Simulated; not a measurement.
# The cost of calculations on C2H5Cl2Ga

C2H5Cl2Ga (SMILES C[CH2][Ga]([Cl])[Cl]) has 10 atoms, and is taken here as neutral and with spin multiplicity 1. A run at the CCSD(T)/def2-TZVPP level (264 basis functions) finished in 5.1 min, on 4 threads of an Arm Neoverse V1.

Neighbour distances: Ga–Cl 2.14 Å, Ga–C 1.96 Å, C–C 1.52 Å, C–H 1.09 Å. Single points, run with an electronic-structure code. Hardware for each run: 4 threads of an Arm Neoverse V1.

| Method | Basis | Energy (hartree) | Correlation energy (hartree) | HOMO–LUMO gap (eV) | Dipole (D) | Wall time | Notes |
| --- | --- | --- | --- | --- | --- | --- | --- |
| BLYP-D4 | def2-TZVPP (264 functions) | −2924.68829 | – | 5.14 | – | 2.9 s |  |
| revPBE-D4 | def2-TZVPP (264 functions) | −2924.34396 | – | 5.28 | – | 3.0 s |  |
| B97M-V | def2-TZVPP (264 functions) | −2924.05306 | – | 5.65 | – | 15 s |  |
| r²SCAN-D4 | def2-TZVPP (264 functions) | −2924.54058 | – | 5.73 | 3.05 | 7.0 s | also forces |
| CAM-B3LYP-D4 | def2-TZVPP (264 functions) | −2924.76374 | – | 9.47 | – | 6.0 s |  |
| HSE06-D4 | def2-TZVPP (264 functions) | −2923.99116 | – | 6.48 | – | 5.5 s |  |
| PBE0-D4 | def2-TZVPP (264 functions) | −2924.01240 | – | 7.24 | – | 5.5 s |  |
| PBE-QIDH | def2-TZVPP (264 functions) | −2923.49399 | – | – | – | 8.5 s | 21 frozen orbitals |
| MP2 | def2-QZVPP (493 functions) | −2922.40735 | −1.25706 | – | – | 33 s | 21 frozen orbitals |
| RPA@PBE | def2-TZVPP (264 functions) | −2922.55135 | −1.54184 | – | – | 7.0 s | 21 frozen orbitals |
| CCSD(T) | def2-TZVPP (264 functions) | −2922.11948 | −1.03807 | – | – | 5.1 min | 21 frozen orbitals |

At the same numerical settings on the same kind of machine, PBE-QIDH/def2-TZVPP took about 2.9 times as long as BLYP-D4/def2-TZVPP, RPA@PBE/def2-TZVPP about 2.4 times and CCSD(T)/def2-TZVPP about 110 times. No ratio to BLYP-D4/def2-TZVPP is drawn for r²SCAN-D4/def2-TZVPP or MP2/def2-QZVPP, since the runs differ in settings.

The CCSD(T)/def2-TZVPP run was launched with `dft run in.yaml --threads 4 --pin off --events-out ev --progress --plain --max-ram 10444MiB`.

Times are wall-clock times, each measured once on a shared host, where other jobs can slow it. The times of the program are those of a development build of December 2026. Unless noted, its times include a search for a lower state from other starts. The results hold for the settings shown, and need not be converged.
